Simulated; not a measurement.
Timings for GeSi2H3Cl: HF and r²SCAN

GeSi2H3Cl has 7 atoms, and is taken here as neutral and with spin multiplicity 1. A run at the r²SCAN-D4/def2-SVP level (101 basis functions) took 1.8 s, on 1 thread of an Intel Xeon 6975P-C (Granite Rapids).

Neighbour distances: Ge–Cl 2.28 Å, Ge–Si 2.54 Å, Si–Si 2.28 Å, Si–H 1.47 to 1.48 Å. No bond of normal length joins GeSi2H2Cl and H, which come within 1.93 Å. Single points, run with an electronic-structure code. Hardware for each run: 1 thread of an Intel Xeon 6975P-C (Granite Rapids).

Method     Basis                     Energy (hartree)  HOMO–LUMO gap (eV)  Wall time  Notes
r²SCAN-D4  def2-SVP (101 functions)  −3117.26151       2.03                1.8 s      no search from other starts
HF         STO-3G (48 functions)     −3079.15868       –                   0.30 s

No cost ratio is given, since the runs differ in settings.

The r²SCAN-D4/def2-SVP run was launched with:
    dft run input.yaml --threads 1 --pin off --max-ram 2610MiB --events-out events.jsonl --progress --plain --runs-dir runs

Times are wall-clock times, each measured once on a shared host, where other jobs can slow it. The times of the program are those of a development build of December 2026. Unless noted, its times include a search for a lower state from other starts. Results belong to these settings; their convergence is not shown here.
